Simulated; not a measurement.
# How long does r²SCAN take for Ti2Cl?

The system is a crystal of composition Ti2Cl. A run at the r²SCAN level (6 atoms, 12×12×12 k mesh) took 2.8 min, on 1 thread of an Intel Xeon at 2.5 GHz (Skylake/Cascade Lake). Every run below took under ten minutes.

Cell: 6 atoms, space group R-3m, edges of 14.311 Å, angles of 12.5°, 20.02 Å³ per atom. Single points with forces and stress, computed with an electronic-structure code. Settings: a 12×12×12 k mesh; no spin polarisation. Each one ran with 1 thread of an Intel Xeon at 2.5 GHz (Skylake/Cascade Lake).

| Method | Basis | Gap (eV) | Pressure (GPa) | Largest force (eV/Å) | Wall time | Notes |
| --- | --- | --- | --- | --- | --- | --- |
| PBE | PAW, 420 eV | none | 0.0 | 0.001 | 5.2 min | also bands on a path, DOS, Bader charges and populations |
| r²SCAN | PAW, 500 eV | none | −0.8 | 0.076 | 2.8 min |  |

No ratio is drawn from the two times, since the runs differ in settings.

The r²SCAN run was launched with `dft run input.yaml --threads 1 --pin off --max-ram 2560MiB --backend cpu --events-out ev --progress --plain --runs-dir out`.

Each time is the wall time of a single run on a host shared with other jobs, which makes it rough. The times of the program are those of a development build of December 2026. The results hold for the settings shown, and need not be converged.
